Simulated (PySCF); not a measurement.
Timings for CH3ClNO4S2: KT3 and PBE0

CH3ClNO4S2 (SMILES CS(=O)(=O)[N-]S(=O)(=O)Cl) has 12 atoms, and is taken here with a charge of −1 and with spin multiplicity 1. An NMR calculation at the PBE0/pcSseg-1 level (189 basis functions) took 16 s in PySCF, on 1 thread of an AMD EPYC 9R45 (Zen 5). Every run below took under a minute.

Neighbour distances include: S–Cl 2.22 Å, S–O 1.45 to 1.46 Å, N–S 1.56 to 1.64 Å, C–S 1.79 Å. NMR calculations, run with PySCF 2.14.0 (with in-house routines). Settings: pcSseg-1 (189 functions); density fitting. Each run used 1 thread of an AMD EPYC 9R45 (Zen 5).

Method  Mean C shielding (ppm)  Mean H shielding (ppm)  HOMO–LUMO gap (eV)  Wall time  Notes
KT3     141.0                   28.50                   3.91                24 s
PBE0    140.3                   28.24                   6.19                16 s       continuum solvent, cyclohexane

No cost ratio is given, since the runs differ in settings.

Times are wall-clock times, each measured once on a shared host, where other jobs can slow it. Results belong to these settings; their convergence is not shown here.
